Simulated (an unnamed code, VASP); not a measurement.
# The cost of calculations on Na5Li3F8

The system is a periodic cell of composition Na5Li3F8. A run at the HSE06 level (64 atoms, 1×1×1 shifted k mesh) needed 15 s in the unnamed code, on one NVIDIA GB300 GPU and 8 threads of an Arm Neoverse V2.

Cell: 64 atoms, space group Cm, edges of 8.876 Å, angles of 90°, 10.92 Å³ per atom. Single point with forces, populations and analysis of states, run with the unnamed code. Settings: plane waves to 420 eV with PAW; a 1×1×1 shifted k mesh; no spin polarisation; symmetry off. HSE06 took 15 s on one NVIDIA GB300 GPU and 8 threads of an Arm Neoverse V2. Result: gap 9.67 eV, largest force 0.043 eV/Å.

The cell is the same as above. Single point with forces, stress and fields on a grid, computed with VASP 6.6.1. Settings: plane waves to 520 eV with PAW (F, Li_sv, Na_pv); a 1×1×1 shifted k mesh; no spin polarisation; symmetry off. PBEsol result: gap 7.30 eV, largest force 0.015 eV/Å.

The HSE06 run was launched with `dft run in.yaml --threads 8 --pin off --max-ram 118750MiB --runs-dir r --events-out ev --progress --plain --backend cuda --devices 0,`.

Times are wall-clock times, each measured once on a shared host, where other jobs can slow it. Other jobs may have used the GPU too. The unnamed code was a development build of December 2026, and later builds may differ in speed. Gaps are read on the k mesh, which can miss the band edges. The 1×1×1 mesh is coarse, and a denser one would cost more. The results hold for the settings shown, and need not be converged.
